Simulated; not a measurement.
# C8H14S3Zr: results and run times by method

C8H14S3Zr has 26 atoms, and is taken here with a charge of +1 and with spin multiplicity 2. A run at the PBE0-D4/def2-TZVP level (483 basis functions) finished in 9.1 s, on one NVIDIA H100 GPU and 2 threads of an AMD EPYC 7R13 (Zen 3).

Neighbour distances include: Zr–S 2.45 Å, Zr–C 2.51 to 2.53 Å, C–S 1.84 Å, C–C 1.42 to 1.43 Å. Single points, run with an electronic-structure code. Settings: def2-TZVP (483 functions); unrestricted; no search from other starts; density fitting; core potential. Each run used one NVIDIA H100 GPU and 2 threads of an AMD EPYC 7R13 (Zen 3).

| Method | Energy (hartree) | Wall time | Notes |
| --- | --- | --- | --- |
| PBE-D4 | −1554.05433 | 4.2 s | started from an earlier run |
| BHLYP-D4 | −1554.64687 | 6.0 s | started from an earlier run |
| PBE0-D4 | −1554.14855 | 9.1 s |  |

No ratio to PBE-D4 is drawn for BHLYP-D4 or PBE0-D4, because of different settings or a start from an earlier run.

The PBE0-D4 run was launched with `dft run in.yaml --threads 2 --pin off --events-out ev --progress --plain --max-ram 22528MiB --backend cuda --devices 0, --max-vram 18GiB`.

Times are wall-clock times, each measured once on a shared host, where other jobs can slow it. Other jobs may have used the GPU too. The times of the program are those of a development build of December 2026. The results hold for the settings shown, and need not be converged.
